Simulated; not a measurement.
# What PBEsol and r²SCAN cost for LaSb4As3

The system is a crystal of composition LaSb4As3. A relaxation of cell and atoms at the r²SCAN+rVV10 level (8 atoms, 6×6×6 k mesh) took 3.2 min, on 4 threads of an Arm Neoverse V1.

Starting cell: 8 atoms, space group R-3m, edges of 11.298 Å, angles of 24.5°, 27.26 Å³ per atom. Relaxation of cell and atoms, computed with an electronic-structure code. Settings: plane waves to 500 eV with PAW; a 6×6×6 k mesh; no spin polarisation. r²SCAN+rVV10 took 3.2 min on 4 threads of an Arm Neoverse V1. Result: relaxed volume 29.29 Å³/atom, no gap.

Starting cell: 8 atoms, space group R-3m, edges of 13.253 Å, angles of 19.8°, 29.31 Å³ per atom. Relaxation of cell and atoms, computed with an electronic-structure code. Settings: plane waves to 420 eV with PAW; a 6×6×6 k mesh; no spin polarisation. PBEsol took 1.8 min on 4 threads of an Arm Neoverse V1. Result: relaxed volume 27.26 Å³/atom, no gap.

The r²SCAN+rVV10 run was launched with `dft run input.yaml --threads 4 --pin off --max-ram 4608MiB --backend cpu --events-out ev --progress --plain --runs-dir out`.

Each time is the wall time of a single run on a shared host, where other jobs can slow it. The program was a development build of December 2026, and later builds may differ in speed. Results belong to these settings; their convergence is not shown here.
